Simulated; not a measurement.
# Timings for Al2BiF3: PBE and r²SCAN

The system is a periodic cell of composition Al2BiF3. A run at the r²SCAN level (6 atoms, 10×6×4 k mesh) finished in 3.1 min, on 1 thread of an Intel Xeon 6975P-C (Granite Rapids).

Cell: 6 atoms, space group P1, edges of 3.004, 5.396 and 7.706 Å, angles of 71.4°, 81.8° and 82.4°, 19.45 Å³ per atom. Single points with forces, stress, bands on a path, DOS, Bader charges, populations and fields on a grid, computed with an electronic-structure code. Settings: a 10×6×4 k mesh; no spin polarisation. Each run used 1 thread of an Intel Xeon 6975P-C (Granite Rapids).
- PBE (plane waves to 420 eV with PAW): 2.1 min; no gap, pressure 0.0 GPa, largest force 0.006 eV/Å
- r²SCAN (plane waves to 500 eV with PAW): 3.1 min; no gap, pressure −2.7 GPa, largest force 0.394 eV/Å

No ratio is drawn from the two times, since the runs differ in settings.

The r²SCAN run was launched with `dft run input.yaml --threads 1 --pin off --max-ram 2560MiB --backend cpu --events-out ev --progress --plain --runs-dir out`.

Times are wall-clock times, each measured once on a host shared with other jobs, which makes it rough. The times of the program are those of a development build of December 2026. The results hold for the settings shown, and need not be converged.
